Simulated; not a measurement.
# TaSF3 at 3 levels of theory: results, times and hardware

TaSF3 has 5 atoms, and is taken here with a charge of −1 and with spin multiplicity 2. A run at the PBE0-D4/def2-TZVPD level (209 basis functions) needed 15 s, on 4 threads of an Arm Neoverse V2, building on an earlier run. Every run below took under a minute.

Neighbour distances: Ta–S 2.15 Å, Ta–F 1.87 Å. Single points, run with an electronic-structure code. Settings: def2-TZVPD (209 functions); unrestricted; no search from other starts; core potential; started from an earlier run. Each one ran with 4 threads of an Arm Neoverse V2.

| Method | Energy (hartree) | Wall time |
| --- | --- | --- |
| PBE-D4 | −754.77608 | 13 s |
| r²SCAN-D4 | −755.07174 | 23 s |
| PBE0-D4 | −754.75103 | 15 s |

No ratio to PBE-D4 is drawn for r²SCAN-D4 or PBE0-D4, because of a start from an earlier run. The highest filled level lies above zero in at least one run, where the extra charge is then held only by the finite basis.

The PBE0-D4 run was launched with `dft run in.yaml --threads 4 --pin off --events-out ev --progress --plain --max-ram 3916MiB`.

Each time is the wall time of a single run on a host shared with other jobs, which makes it rough. The program was a development build of December 2026, and later builds may differ in speed. The results hold for the settings shown, and need not be converged.
